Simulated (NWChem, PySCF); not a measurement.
# The cost of calculations on CH6S2Si

CH6S2Si (SMILES CSS[SiH3]) has 10 atoms, and is taken here as neutral and with spin multiplicity 1. A run at the B2PLYP/pcseg-1 level (98 basis functions) took 37 s in NWChem, on 1 thread of an Intel Xeon Platinum 8259CL (Cascade Lake).

Neighbour distances include: S–S 2.06 Å, Si–S 2.14 Å, C–S 1.80 Å, Si–H 1.48 to 1.49 Å. Single points, run with NWChem 7.3.0. Hardware for each run: 1 thread of an Intel Xeon Platinum 8259CL (Cascade Lake).
- HF (def2-SVP, 98 functions; also forces): 24 s; energy −1124.99582 hartree, HOMO–LUMO gap 12.97 eV, dipole 1.95 D
- PBE0 (def2-SVP, 98 functions; also forces): 31 s; energy −1126.78212 hartree, HOMO–LUMO gap 6.15 eV, dipole 1.80 D
- B2PLYP (pcseg-1, 98 functions; 16 frozen orbitals): 37 s; energy −1127.06847 hartree

No ratio to HF/def2-SVP is drawn for PBE0/def2-SVP or B2PLYP/pcseg-1, since the runs differ in settings.

The geometry is the same as above. Single point, run with PySCF 2.14.0. Settings: def2-SVP (98 functions), SVWN5. Result: energy −1122.93292 hartree, HOMO–LUMO gap 3.84 eV, dipole 1.69 D.

The B2PLYP/pcseg-1 run was launched with `nwchem work.nw > work.out`.

Times are wall-clock times, each measured once on a shared host, where other jobs can slow it. Results belong to these settings; their convergence is not shown here.
